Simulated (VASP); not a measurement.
# Ti8GeSi14 at 2 levels of theory: results, times and hardware

The system is a supercell of composition Ti8GeSi14. A run at the r²SCAN level (23 atoms, 5×3×3 k mesh) took 75 min in VASP, with 1 MPI rank on an AMD EPYC (Zen 5).

Cell: 23 atoms, edges of 5.950, 9.814 and 9.568 Å, angles of 75.7°, 53.1° and 51.2°, 14.80 Å³ per atom. Single points with forces, stress and fields on a grid, computed with VASP 6.6.1. Settings: a 5×3×3 k mesh; no spin polarisation. Hardware for each run: 1 MPI rank on an AMD EPYC (Zen 5).

| Method | Basis | Gap (eV) | Pressure (GPa) | Largest force (eV/Å) | Wall time |
| --- | --- | --- | --- | --- | --- |
| PBE | PAW (Ge_d, Si, Ti_sv), 410 eV | none | 0.4 | 0.020 | 17 min |
| r²SCAN | PAW (Ge_d, Si, Ti_sv), 450 eV | none | −1.2 | 0.112 | 75 min |

No ratio is drawn from the two times, since the runs differ in settings. The time of r²SCAN includes a first step with PBE, which took 21 min.

Each step of the r²SCAN run was launched with `mpirun -np 1 vasp_std > vasp.out`.

Each time is the wall time of a single run on a host shared with other jobs, which makes it rough. The results hold for the settings shown, and need not be converged.
